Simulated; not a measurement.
# The cost of calculations on AlSiPH3

AlSiPH3 has 6 atoms, and is taken here with a charge of +1 and with spin multiplicity 1. A run at the r²SCAN-D4/def2-SVP level (69 basis functions) needed 0.66 s, on 2 threads of an Intel Xeon 6975P-C (Granite Rapids). Every run below took under ten seconds.

Neighbour distances include: Si–P 2.07 Å, Al–P 2.38 Å, Al–Si 2.85 Å, Si–H 1.47 Å. Single points, computed with an electronic-structure code. Hardware for each run: 2 threads of an Intel Xeon 6975P-C (Granite Rapids).
- r²SCAN-D4 (def2-SVP, 69 functions; no search from other starts): 0.66 s; energy −874.37790 hartree, HOMO–LUMO gap 3.36 eV
- HF (STO-3G, 30 functions): 0.08 s; energy −863.01021 hartree

No cost ratio is given, since the runs differ in settings.

The r²SCAN-D4/def2-SVP run was launched with `dft run input.yaml --threads 2 --pin off --max-ram 4350MiB --events-out events.jsonl --progress --plain --runs-dir runs`.

Each time is the wall time of a single run on a host shared with other jobs, which makes it rough. The times of the program are those of a development build of December 2026. Unless noted, its times include a search for a lower state from other starts. The results hold for the settings shown, and need not be converged.
